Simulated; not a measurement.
# What PBE and HSE06 cost for Mg7Zn41O48

The system is a periodic cell of composition Mg7Zn41O48. A run at the HSE06 level (96 atoms, 1×1×1 k mesh) finished in 81 s, on one NVIDIA H100 GPU and 11 threads of an AMD EPYC 7R13 (Zen 3). Every run below took under five minutes.

Cell: 96 atoms, space group P1, edges of 9.711, 11.207 and 10.403 Å, angles of 90°, 11.79 Å³ per atom. Single points with forces, populations and analysis of states, computed with an electronic-structure code. Settings: a 1×1×1 k mesh; no spin polarisation. Hardware for each run: one NVIDIA H100 GPU and 11 threads of an AMD EPYC 7R13 (Zen 3).

| Method | Basis | Gap (eV) | Largest force (eV/Å) | Wall time | Notes |
| --- | --- | --- | --- | --- | --- |
| PBE | PAW, 420 eV | 1.11 | 0.231 | 20 s |  |
| r²SCAN | PAW, 500 eV | 1.56 | 0.129 | 24 s |  |
| HSE06 | PAW, 420 eV | 2.88 | 0.186 | 81 s | also fields on a grid |

No ratio to PBE is drawn for r²SCAN or HSE06, since the runs differ in settings. The gap is 1.77 eV wider with HSE06 than with PBE.

The HSE06 run was launched with `dft run in.yaml --threads 11 --pin off --max-ram 161500MiB --runs-dir r --events-out ev --progress --plain --backend cuda --devices 0, --max-vram 75GiB`.

Times are wall-clock times, each measured once on a shared host, where other jobs can slow it. Other jobs may have used the GPU too. The program was a development build of December 2026, and later builds may differ in speed. Gaps are read on the k mesh, which can miss the band edges. Results belong to these settings; their convergence is not shown here.
